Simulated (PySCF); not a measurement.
# The cost of calculations on C2H3NOSi

C2H3NOSi (SMILES C1=[N+]=[Si]OC1) has 8 atoms, and is taken here with a charge of +1 and with spin multiplicity 2. A run at the PBE0-D3(BJ)/cc-pVTZ level (196 basis functions) needed 22 s in PySCF, on 1 thread of an Intel Xeon Platinum 8259CL (Cascade Lake).

Neighbour distances include: Si–O 1.65 Å, Si–N 2.02 Å, C–O 1.40 Å, C–N 1.26 Å. Single points, computed with PySCF 2.14.0 (with in-house routines). Settings: unrestricted; density fitting. Each one ran with 1 thread of an Intel Xeon Platinum 8259CL (Cascade Lake).

| Method | Basis | Energy (hartree) | Wall time |
| --- | --- | --- | --- |
| B3LYP-D3(BJ) | def2-TZVP (179 functions) | −497.28875 | 16 s |
| PBE0-D3(BJ) | cc-pVTZ (196 functions) | −496.89667 | 22 s |

No cost ratio is given, since the runs differ in settings.

Times are wall-clock times, each measured once on a shared host, where other jobs can slow it. Results belong to these settings; their convergence is not shown here.
